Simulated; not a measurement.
# Timings for MgCdTe2: PBE, G₀W₀@PBE and more

The system is a crystal of composition MgCdTe2. A run at the G₀W₀@PBE level (4 atoms, 4×4×2 k mesh) took 25 min, on 2 threads of an Intel Xeon 6975P-C (Granite Rapids).

Cell: 4 atoms, space group P-4m2, edges of 4.613, 4.613 and 6.486 Å, angles of 90°, 34.50 Å³ per atom. Single points, computed with an electronic-structure code. Settings: no spin polarisation.

| Method | Basis | k mesh | Gap (eV) | Pressure (GPa) | Largest force (eV/Å) | Wall time | Hardware | Notes |
| --- | --- | --- | --- | --- | --- | --- | --- | --- |
| PBE | PAW, 420 eV | 6×6×4 | 1.46 | 0.9 | 0.031 | 7.5 s | 2 threads, Intel Xeon 6975P-C (Granite Rapids) | also forces, stress and bands on a path |
| r²SCAN | PAW, 500 eV | 6×6×4 | 2.00 | 0.0 | 0.001 | 8.4 s | 2 threads, Intel Xeon 6975P-C (Granite Rapids) | also forces, stress and bands on a path |
| HSE06 | PAW, 420 eV | 4×4×2 | 2.31 | 0.1 | 0.009 | 65 s | 4 threads, Intel Xeon at 2.5 GHz (Skylake/Cascade Lake) | also forces and stress |
| HSE06 | PAW, 420 eV | 4×4×4 | 2.31 | 0.1 | 0.008 | 90 s | 2 threads, Intel Xeon 6975P-C (Granite Rapids) | also forces, stress and bands on a path |
| PBE0 | PAW, 420 eV | 4×4×4 | 2.94 | 0.0 | 0.002 | 1.7 min | 2 threads, Intel Xeon 6975P-C (Granite Rapids) | also forces, stress and bands on a path |
| G₀W₀@PBE | PAW, 420 eV | 4×4×2 | 2.33 | – | – | 25 min | 2 threads, Intel Xeon 6975P-C (Granite Rapids) | 1022 empty bands; screening to 220 eV; contour deformation |

No ratio to PBE is drawn for the higher levels, since the runs differ in hardware or settings. The 2.33 eV of G₀W₀@PBE is a quasiparticle gap; its starting point has 1.46 eV.

Starting cell: 4 atoms, space group P-4m2, edges of 4.649, 4.649 and 6.538 Å, angles of 90°, 35.34 Å³ per atom. Relaxations of cell and atoms, run with an electronic-structure code. Settings: a 6×6×4 k mesh; no spin polarisation. Each one ran with 2 threads of an Intel Xeon 6975P-C (Granite Rapids).

| Method | Basis | Relaxed volume (Å³/atom) | Gap (eV) | Wall time |
| --- | --- | --- | --- | --- |
| PBEsol | PAW, 420 eV | 33.76 | 1.43 | 14 s |
| r²SCAN | PAW, 500 eV | 34.50 | 2.00 | 27 s |

No ratio is drawn from the two times, since the runs differ in settings.

The G₀W₀@PBE run was launched with `dft run input.yaml --threads 2 --pin off --max-ram 2211MiB --backend cpu --events-out ev --progress --plain --runs-dir out`.

Times are wall-clock times, each measured once on a host shared with other jobs, which makes it rough. The program was a development build of December 2026, and later builds may differ in speed. Gaps are read on the k mesh, which can miss the band edges. The results hold for the settings shown, and need not be converged.
